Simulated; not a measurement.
# What LDA and CCSD(T) cost for GaSiH4OF

GaSiH4OF (SMILES O[SiH](F)[GaH2]) has 8 atoms, and is taken here as neutral and with spin multiplicity 1. A run at the CCSD(T)/def2-TZVPP level (208 basis functions) took 88 s, on 4 threads of an Arm Neoverse V1.

Neighbour distances include: Ga–Si 2.42 Å, Si–F 1.61 Å, Si–O 1.64 Å, Ga–H 1.57 Å. Single points, run with an electronic-structure code. Each one ran with 4 threads of an Arm Neoverse V1.

| Method | Basis | Energy (hartree) | Correlation energy (hartree) | HOMO–LUMO gap (eV) | Dipole (D) | Wall time | Notes |
| --- | --- | --- | --- | --- | --- | --- | --- |
| LDA | def2-TZVPP (208 functions) | −2386.61744 | – | 3.24 | – | 0.95 s |  |
| revPBE-D4 | def2-TZVPP (208 functions) | −2391.75381 | – | 3.49 | – | 1.6 s |  |
| B97M-V | def2-TZVPP (208 functions) | −2391.50472 | – | 3.79 | – | 7.5 s |  |
| r²SCAN-D4 | def2-TZVPP (208 functions) | −2391.89027 | – | 3.92 | 1.42 | 4.0 s | also forces |
| HSE06-D4 | def2-TZVPP (208 functions) | −2391.43993 | – | 4.61 | – | 2.7 s |  |
| PBE0-D4 | def2-TZVPP (208 functions) | −2391.45506 | – | 5.38 | – | 2.4 s |  |
| ωB97X-V | def2-TZVPP (208 functions) | −2391.72202 | – | 9.62 | – | 6.0 s |  |
| B2PLYP | def2-TZVPP (208 functions) | −2391.41861 | – | – | – | 4.0 s | 16 frozen orbitals |
| MP2 | def2-QZVPP (393 functions) | −2390.20545 | −1.13990 | – | – | 15 s | 16 frozen orbitals |
| RPA@PBE | def2-TZVPP (208 functions) | −2390.26086 | −1.32608 | – | – | 3.8 s | 16 frozen orbitals |
| CCSD(T) | def2-TZVPP (208 functions) | −2389.89406 | −0.88725 | – | – | 88 s | 16 frozen orbitals |

With matching settings and hardware, B2PLYP/def2-TZVPP took about 2.4 times as long as revPBE-D4/def2-TZVPP, RPA@PBE/def2-TZVPP about 2.3 times and CCSD(T)/def2-TZVPP about 53 times. No ratio to revPBE-D4/def2-TZVPP is drawn for r²SCAN-D4/def2-TZVPP or MP2/def2-QZVPP, since the runs differ in settings.

The CCSD(T)/def2-TZVPP run was launched with `dft run in.yaml --threads 4 --pin off --events-out ev --progress --plain --max-ram 10444MiB`.

Each time is the wall time of a single run on a shared host, where other jobs can slow it. The times of the program are those of a development build of December 2026. Unless noted, its times include a search for a lower state from other starts. The results hold for the settings shown, and need not be converged.
